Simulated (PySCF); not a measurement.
# How long does PBE0 take for CH6FNO?

CH6FNO (SMILES CF.NO) has 10 atoms, and is taken here as neutral and with spin multiplicity 1. An NMR calculation at the PBE0/pcSseg-2 level (228 basis functions) needed 24 s in PySCF, on 1 thread of an Arm Neoverse V2. Every run below took under a minute.

Neighbour distances include: N–O 1.41 Å, C–F 1.39 Å, O–H 0.97 Å, N–H 1.02 Å. No bond of normal length joins NH3O and CH3F, which come within 2.21 Å. TDDFT calculation with polarisability, computed with PySCF 2.14.0 (with in-house routines). Settings: def2-SVPD (134 functions); density fitting. CAM-B3LYP (6 singlets and 2 triplets) took 13 s on 1 thread of an Arm Neoverse V2. Result: lowest singlet excitation 6.52 eV, HOMO–LUMO gap 10.00 eV.

The geometry is the same as above. NMR calculation with field gradients, run with PySCF 2.14.0 (with in-house routines). Settings: pcSseg-2 (228 functions); density fitting. PBE0 took 24 s on 1 thread of an Arm Neoverse V2. Result: mean C shielding 107.4 ppm, mean H shielding 26.93 ppm, HOMO–LUMO gap 7.77 eV.

Times are wall-clock times, each measured once on a shared host, where other jobs can slow it. Results belong to these settings; their convergence is not shown here.
